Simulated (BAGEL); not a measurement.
# Timings for C2H4FNSi: HF, B3LYP and more

C2H4FNSi (SMILES N#CC[SiH2]F) has 9 atoms, and is taken here as neutral and with spin multiplicity 1. A run at the B3LYP/def2-SVP level (94 basis functions) needed 8.7 s in BAGEL, on 1 thread of an Arm Neoverse V2. Every run below took under ten seconds.

Neighbour distances include: Si–F 1.61 Å, Si–C 1.91 Å, C–N 1.14 Å, C–C 1.43 Å. Single points, run with BAGEL 1.2.2. Settings: def2-SVP (94 functions); density fitting with qzvpp-jkfit. Each one ran with 1 thread of an Arm Neoverse V2.

| Method | Energy (hartree) | HOMO–LUMO gap (eV) | Dipole (D) | Wall time |
| --- | --- | --- | --- | --- |
| HF | −520.66732 | 15.68 | 2.22 | 1.6 s |
| B3LYP | −522.49470 | 8.54 | 2.25 | 8.7 s |
| PBE0 | −522.09682 | 9.01 | 2.28 | 9.6 s |

No ratio to HF is drawn for B3LYP or PBE0, because of a very short run.

The B3LYP run was launched with `BAGEL_NUM_THREADS=1 BAGEL calc.json > calc.out`.

Times are wall-clock times, each measured once on a shared host, where other jobs can slow it. Results belong to these settings; their convergence is not shown here.
